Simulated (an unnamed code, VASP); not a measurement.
# LiGaH4: results and run times by method

The system is a crystal of composition LiGaH4. A relaxation of cell and atoms at the r²SCAN+rVV10 level (6 atoms, 6×6×6 k mesh) finished in 65 min in VASP, with 1 MPI rank on an AMD EPYC (Zen 5).

Starting cell: 6 atoms, space group I-4, edges of 4.645 Å, angles of 113.9°, 113.9° and 101°, 12.65 Å³ per atom. Relaxation of cell and atoms, computed with VASP 6.6.1. Settings: plane waves to 830 eV with PAW (Ga_d, H, Li_sv); a 6×6×6 k mesh; no spin polarisation. r²SCAN+rVV10 took 65 min with 1 MPI rank on an AMD EPYC (Zen 5). Result: relaxed volume 12.64 Å³/atom, gap 5.12 eV.

The time of r²SCAN+rVV10 includes a first relaxation with PBE, which took 33 min.

Starting cell: 6 atoms, space group P1, edges of 4.586, 4.666 and 4.698 Å, angles of 115.3°, 112.6° and 100.7°, 12.71 Å³ per atom. Relaxation of cell and atoms, computed with the unnamed code. Further output: fields on a grid. Settings: plane waves to 420 eV with PAW; a 6×6×6 k mesh; no spin polarisation; PBEsol. Result: relaxed volume 12.58 Å³/atom, gap 4.57 eV.

Each step of the r²SCAN+rVV10 run was launched with `mpirun -np 1 vasp_std > vasp.out`.

Each time is the wall time of a single run on a host shared with other jobs, which makes it rough. Gaps are read on the k mesh, which can miss the band edges. Results belong to these settings; their convergence is not shown here.
